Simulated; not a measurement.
# What PBE and PBE0 cost for C4F12Sn

C4F12Sn has 17 atoms, and is taken here as neutral and with spin multiplicity 3, which need not be its ground state. A run at the PBE0-D4/def2-SVP level (250 basis functions) took 39 s, on 4 threads of an Arm Neoverse V1. Every run below took under five minutes.

Neighbour distances: Sn–C 2.21 Å, C–F 1.34 Å. Single points, computed with an electronic-structure code. Settings: def2-SVP (250 functions); unrestricted; no search from other starts; core potential. Hardware for each run: 4 threads of an Arm Neoverse V1.
- PBE-D4 (started from an earlier run): 21 s; energy −1562.32140 hartree
- r²SCAN-D4 (started from an earlier run): 79 s; energy −1563.07426 hartree
- PBE0-D4: 39 s; energy −1562.28327 hartree

No ratio to PBE-D4 is drawn for r²SCAN-D4 or PBE0-D4, because of different settings or a start from an earlier run.

The PBE0-D4 run was launched with `dft run in.yaml --threads 4 --pin off --events-out ev --progress --plain --max-ram 6963MiB`.

Times are wall-clock times, each measured once on a host shared with other jobs, which makes it rough. The times of the program are those of a development build of December 2026. Results belong to these settings; their convergence is not shown here.
